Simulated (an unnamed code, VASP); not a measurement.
# The cost of calculations on Ba2AsP3

The system is a crystal of composition Ba2AsP3. A relaxation of cell and atoms at the r²SCAN+rVV10 level (6 atoms, 8×8×8 k mesh) took 4.4 min in the unnamed code, on 2 threads of an AMD EPYC 7R43 (Zen 3).

Starting cell: 6 atoms, space group Imm2, edges of 7.933 Å, angles of 146.6°, 49.5° and 144.6°, 26.43 Å³ per atom. Relaxation of cell and atoms, computed with the unnamed code. Settings: plane waves to 500 eV with PAW; an 8×8×8 k mesh; no spin polarisation. r²SCAN+rVV10 took 4.4 min on 2 threads of an AMD EPYC 7R43 (Zen 3). Result: relaxed volume 27.71 Å³/atom, no gap.

The cell is the same as at the start above. Single point with forces and stress, computed with VASP 6.6.1. Settings: plane waves to 500 eV with PAW (As, Ba_sv, P); a 6×6×6 k mesh; no spin polarisation; PBEsol with 1 MPI rank on an Intel Xeon. Result: no gap, pressure 0.7 GPa, largest force 0.066 eV/Å.

The r²SCAN+rVV10 run was launched with `dft run input.yaml --threads 2 --pin off --max-ram 2211MiB --backend cpu --events-out ev --progress --plain --runs-dir out`.

Times are wall-clock times, each measured once on a host shared with other jobs, which makes it rough. The unnamed code was a development build of December 2026, and later builds may differ in speed. The results hold for the settings shown, and need not be converged.
